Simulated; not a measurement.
# How long does HSE06 take for Ba7Hf8TaO24?

The system is a supercell of composition Ba7Hf8TaO24 with a charge of +3 per cell. A run at the HSE06 level (40 atoms, 1×1×1 shifted k mesh) needed 3.0 min, on 7 threads of an Arm Neoverse V2. Every run below took under five minutes.

Cell: 40 atoms, edges of 8.315 Å, angles of 90°, 14.37 Å³ per atom. Single point with forces, populations and analysis of states, computed with an electronic-structure code. Settings: plane waves to 420 eV with PAW; a 1×1×1 shifted k mesh; no spin polarisation; symmetry off. HSE06 took 3.0 min on 7 threads of an Arm Neoverse V2. Result: gap 4.50 eV, largest force 0.317 eV/Å.

Starting cell: 40 atoms, edges of 8.315 Å, angles of 90°, 14.37 Å³ per atom. Its atoms' positions may differ from those above. Relaxation of the atoms, run with an electronic-structure code. Further output: populations. Settings: plane waves to 420 eV with PAW; a 1×1×1 shifted k mesh; no spin polarisation; symmetry off. PBEsol took 67 s on 7 threads of an Arm Neoverse V2. Result: gap 3.05 eV.

The HSE06 run was launched with `dft run in.yaml --threads 7 --pin off --max-ram 13300MiB --runs-dir r --events-out ev --progress --plain`.

Times are wall-clock times, each measured once on a host shared with other jobs, which makes it rough. The program was a development build of December 2026, and later builds may differ in speed. Gaps lie between the cell's highest filled and lowest empty level on the k mesh. The 1×1×1 mesh is coarse, and a denser one would cost more. Results belong to these settings; their convergence is not shown here.
